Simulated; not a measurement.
# The cost of calculations on C2H6FSi

C2H6FSi has 10 atoms, and is taken here as neutral and with spin multiplicity 2. A run at the CCSD(T)/def2-TZVPP level (219 basis functions) took 40 s, on 8 threads of an AMD EPYC 9R45 (Zen 5).

Neighbour distances: Si–F 1.60 Å, C–C 1.30 Å, Si–H 1.48 Å, C–H 1.08 to 1.09 Å. No bond of normal length joins SiH3F and C2H3, which come within 2.48 Å. Single points, run with an electronic-structure code. Settings: unrestricted. Each run used 8 threads of an AMD EPYC 9R45 (Zen 5).

| Method | Basis | Energy (hartree) | Correlation energy (hartree) | Wall time | Notes |
| --- | --- | --- | --- | --- | --- |
| BLYP-D4 | def2-TZVPP (219 functions) | −469.13591 | – | 0.60 s |  |
| PBE-D4 | def2-TZVPP (219 functions) | −468.81300 | – | 0.65 s |  |
| B97M-V | def2-TZVPP (219 functions) | −469.06421 | – | 1.6 s |  |
| r²SCAN-D4 | def2-TZVPP (219 functions) | −469.05791 | – | 1.1 s |  |
| HF | STO-3G (30 functions) | −461.81804 | – | 0.10 s |  |
| B3LYP-D4 | def2-TZVPP (219 functions) | −469.21685 | – | 0.75 s |  |
| PBE0-D4 | def2-TZVPP (219 functions) | −468.85486 | – | 0.85 s |  |
| ωB97M-V | def2-TZVPP (219 functions) | −469.07474 | – | 1.9 s |  |
| B2PLYP | def2-TZVPP (219 functions) | −468.92656 | – | 1.1 s | 8 frozen orbitals |
| MP2 | def2-QZVPP (421 functions) | −468.39496 | −0.72319 | 3.8 s | 8 frozen orbitals |
| RPA@PBE | def2-TZVPP (219 functions) | −468.76595 | −1.16613 | 1.2 s | 8 frozen orbitals |
| CCSD(T) | def2-TZVPP (219 functions) | −468.40244 | −0.74857 | 40 s | 8 frozen orbitals |

No ratio to PBE-D4/def2-TZVPP is drawn for the higher levels, because of different settings or searches for a lower state. ⟨S²⟩ of the unrestricted determinant reaches 1.11, against 0.75 for a pure spin state.

The CCSD(T)/def2-TZVPP run was launched with `dft run in.yaml --threads 8 --pin off --events-out ev --progress --plain --max-ram 19148MiB`.

Times are wall-clock times, each measured once on a host shared with other jobs, which makes it rough. The program was a development build of December 2026, and later builds may differ in speed. Unless noted, its times include a search for a lower state from other starts. The results hold for the settings shown, and need not be converged.
